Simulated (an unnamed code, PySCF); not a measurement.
# The cost of calculations on C4H7N3O

C4H7N3O (SMILES Cn1cnc(CO)n1) has 15 atoms, and is taken here as neutral and with spin multiplicity 1. A run at the CCSD(T)/def2-SVP level (147 basis functions) needed 45 s in the unnamed code, on 4 threads of an Arm Neoverse V1.

Neighbour distances include: C–O 1.40 Å, N–N 1.35 Å, C–N 1.32 to 1.45 Å, C–C 1.50 Å. Single points, computed with the unnamed code. Each run used 4 threads of an Arm Neoverse V1.

| Method | Basis | Energy (hartree) | Correlation energy (hartree) | Wall time | Notes |
| --- | --- | --- | --- | --- | --- |
| MP2 | def2-TZVPP (346 functions) | −395.38033 | −1.49583 | 11 s | 8 frozen orbitals |
| CCSD(T) | def2-SVP (147 functions) | −394.73433 | −1.30210 | 45 s | 8 frozen orbitals |

No cost ratio is given, since the runs differ in settings.

Another geometry was used too. Neighbour distances include: N–N 1.34 Å, C–O 1.40 Å, C–N 1.31 to 1.43 Å, C–C 1.49 Å. NMR calculation, computed with PySCF 2.14.0 (with in-house routines). Settings: pcSseg-1 (171 functions); density fitting; continuum solvent, tetrahydrofuran; CAM-B3LYP. Result: mean C shielding 78.1 ppm, mean H shielding 26.95 ppm, HOMO–LUMO gap 9.96 eV.

Another geometry was used too. Neighbour distances include: C–O 1.40 Å, N–N 1.34 Å, C–N 1.31 to 1.43 Å, C–C 1.49 Å. Single point, run with the unnamed code. Settings: def2-SVP (147 functions); no search from other starts. r²SCAN-D4 took 1.8 s on 4 threads of an Arm Neoverse V1. Result: energy −395.58844 hartree.

The CCSD(T)/def2-SVP run was launched with `dft run input.yaml --threads 4 --pin off --max-ram 7830MiB --events-out events.jsonl --progress --plain --runs-dir runs`.

Each time is the wall time of a single run on a host shared with other jobs, which makes it rough. The unnamed code was a development build of December 2026, and later builds may differ in speed. Unless noted, its times include a search for a lower state from other starts. The results hold for the settings shown, and need not be converged.
